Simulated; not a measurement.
# The cost of calculations on GeSiH4O

GeSiH4O has 7 atoms, and is taken here with a charge of −1 and with spin multiplicity 2. A run at the B3LYP5/cc-pVTZ level (163 basis functions) finished in 9.0 s, on 2 threads of an Arm Neoverse V2. Every run below took under a minute.

Neighbour distances include: Ge–Si 2.26 Å, Ge–O 1.89 Å, Si–O 1.65 Å, Ge–H 1.54 Å. Single points, run with an electronic-structure code. Each run used 2 threads of an Arm Neoverse V2.

| Method | Basis | Energy (hartree) | Wall time | Notes |
| --- | --- | --- | --- | --- |
| RPBE-D3(BJ) | 6-31G* (72 functions) | −2461.66419 | 1.9 s | unrestricted; scalar-relativistic |
| B97M-V | def2-SVPD (117 functions) | −2443.21066 | 24 s | restricted open-shell; also forces |
| B3LYP5 | cc-pVTZ (163 functions) | −2444.01396 | 9.0 s | unrestricted |

No ratio to RPBE-D3(BJ)/6-31G* is drawn for B97M-V/def2-SVPD or B3LYP5/cc-pVTZ, since the runs differ in settings.

The B3LYP5/cc-pVTZ run was launched with `dft run in.yaml --threads 2 --pin off --events-out ev --progress --plain --max-ram 4352MiB`.

Each time is the wall time of a single run on a host shared with other jobs, which makes it rough. The times of the program are those of a development build of December 2026. Unless noted, its times include a search for a lower state from other starts. The results hold for the settings shown, and need not be converged.
